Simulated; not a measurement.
# The cost of calculations on Mg5ZnO6

The system is a crystal of composition Mg5ZnO6. A run at the r²SCAN level (12 atoms, 8×8×2 k mesh) took 35 s, on 4 threads of an Intel Xeon 6975P-C (Granite Rapids). Every run below took under a minute.

Cell: 12 atoms, space group P-4m2, edges of 3.268, 3.268 and 13.780 Å, angles of 90°, 12.26 Å³ per atom. Single points with forces and stress, run with an electronic-structure code. Settings: no spin polarisation. Hardware for each run: 4 threads of an Intel Xeon 6975P-C (Granite Rapids).

| Method | Basis | k mesh | Gap (eV) | Pressure (GPa) | Largest force (eV/Å) | Wall time | Notes |
| --- | --- | --- | --- | --- | --- | --- | --- |
| PBE | PAW, 420 eV | 6×6×2 | 2.51 | 0.0 | 0.003 | 2.0 s |  |
| r²SCAN | PAW, 500 eV | 8×8×2 | 3.06 | −4.1 | 0.104 | 35 s | also bands on a path, DOS and populations |

No ratio is drawn from the two times, since the runs differ in settings.

The r²SCAN run was launched with `dft run input.yaml --threads 4 --pin off --max-ram 8192MiB --backend cpu --events-out ev --progress --plain --runs-dir out`.

Each time is the wall time of a single run on a shared host, where other jobs can slow it. The program was a development build of December 2026, and later builds may differ in speed. Gaps are read on the k mesh, which can miss the band edges. Results belong to these settings; their convergence is not shown here.
